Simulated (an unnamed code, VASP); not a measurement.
What r²SCAN cost for CuC18

The system is a slab of composition CuC18. A relaxation of the atoms at the r²SCAN level (19 atoms, 2×2×1 k mesh) finished in 4.9 min in the unnamed code, on 4 threads of an AMD EPYC 7B13 (Zen 3).

Starting cell: 19 atoms, edges of 7.398, 7.398 and 12.000 Å, angles of 90°, 90° and 120°. Relaxation of the atoms, computed with the unnamed code. Settings: plane waves to 500 eV with PAW; a 2×2×1 k mesh; spin-polarised. r²SCAN took 4.9 min on 4 threads of an AMD EPYC 7B13 (Zen 3). Result: gap 0.19 eV, net moment 1.00 μB.

Another structure of this composition, at the start: 19 atoms, edges of 7.398, 7.398 and 13.000 Å, angles of 90°, 90° and 120°. Relaxation of the atoms, computed with VASP 6.6.1. Further output: populations. Settings: plane waves to 520 eV with PAW (C, Cu); a 2×2×1 k mesh; spin-polarised; PBE. Result: gap 0.03 eV, net moment 0.82 μB.

The r²SCAN run was launched with:
    dft run input.yaml --threads 4 --pin off --max-ram 10240MiB --backend cpu --events-out ev --progress --plain --runs-dir out

Times are wall-clock times, each measured once on a shared host, where other jobs can slow it. The unnamed code was a development build of December 2026, and later builds may differ in speed. Gaps lie between the cell's highest filled and lowest empty level on the k mesh. The results hold for the settings shown, and need not be converged.
